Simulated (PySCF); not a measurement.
# C3H6ClFSi at 5 levels of theory: results, times and hardware

C3H6ClFSi (SMILES C=C(F)[SiH2]CCl) has 12 atoms, and is taken here as neutral and with spin multiplicity 1. An NMR calculation at the B3LYP/pcSseg-1 level (146 basis functions) took 16 s in PySCF, on 1 thread of an Arm Neoverse V1.

Neighbour distances include: C–Cl 1.79 Å, Si–C 1.89 Å, C–F 1.35 Å, C–C 1.33 Å. NMR calculations, computed with PySCF 2.14.0 (with in-house routines). Settings: pcSseg-1 (146 functions); density fitting. Hardware for each run: 1 thread of an Arm Neoverse V1.

| Method | Mean C shielding (ppm) | Mean H shielding (ppm) | HOMO–LUMO gap (eV) | Wall time |
| --- | --- | --- | --- | --- |
| KT3 | 82.5 | 27.22 | 5.03 | 19 s |
| PBE | 73.5 | 26.97 | 4.97 | 18 s |
| B3LYP | 70.9 | 27.23 | 6.72 | 16 s |
| LC-ωPBE | 79.2 | 27.14 | 12.18 | 27 s |
| PBE0 | 77.0 | 27.03 | 7.16 | 16 s |

With matching settings and hardware, PBE0 took about 0.85 times as long as PBE. A ratio under one can come from fewer iterations or a quieter host.

Times are wall-clock times, each measured once on a host shared with other jobs, which makes it rough. Results belong to these settings; their convergence is not shown here.
